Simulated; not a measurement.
# Timings for C4H2F2O2: r²SCAN, CCSD(T) and more

C4H2F2O2 (SMILES O=C1OC(F)C=C1F) has 10 atoms, and is taken here as neutral and with spin multiplicity 1. A run at the CCSD(T)/def2-SVP level (122 basis functions) took 32 s, on 2 threads of an Intel Xeon at 2.7 GHz. Every run below took under a minute.

Neighbour distances: C–F 1.31 to 1.36 Å, C–O 1.19 to 1.41 Å, C–C 1.33 to 1.50 Å, C–H 1.09 to 1.10 Å. Single points, run with an electronic-structure code. Hardware for each run: 2 threads of an Intel Xeon at 2.7 GHz.
- MP2 (def2-TZVPP, 276 functions; 8 frozen orbitals): 13 s; energy −502.98733 hartree, correlation energy −1.56043 hartree
- CCSD(T) (def2-SVP, 122 functions; 8 frozen orbitals): 32 s; energy −502.11064 hartree, correlation energy −1.29371 hartree

No ratio is drawn from the two times, since the runs differ in settings.

Another geometry was used too. Neighbour distances: C–F 1.32 to 1.37 Å, C–O 1.19 to 1.40 Å, C–C 1.33 to 1.50 Å, C–H 1.07 to 1.10 Å. Single point, run with an electronic-structure code. Settings: def2-SVP (122 functions); no search from other starts. r²SCAN-D4 took 1.9 s on 2 threads of an Intel Xeon at 2.7 GHz. Result: energy −503.11454 hartree.

The CCSD(T)/def2-SVP run was launched with `dft run input.yaml --threads 2 --pin off --max-ram 4350MiB --events-out events.jsonl --progress --plain --runs-dir runs`.

Times are wall-clock times, each measured once on a shared host, where other jobs can slow it. The times of the program are those of a development build of December 2026. Unless noted, its times include a search for a lower state from other starts. The results hold for the settings shown, and need not be converged.
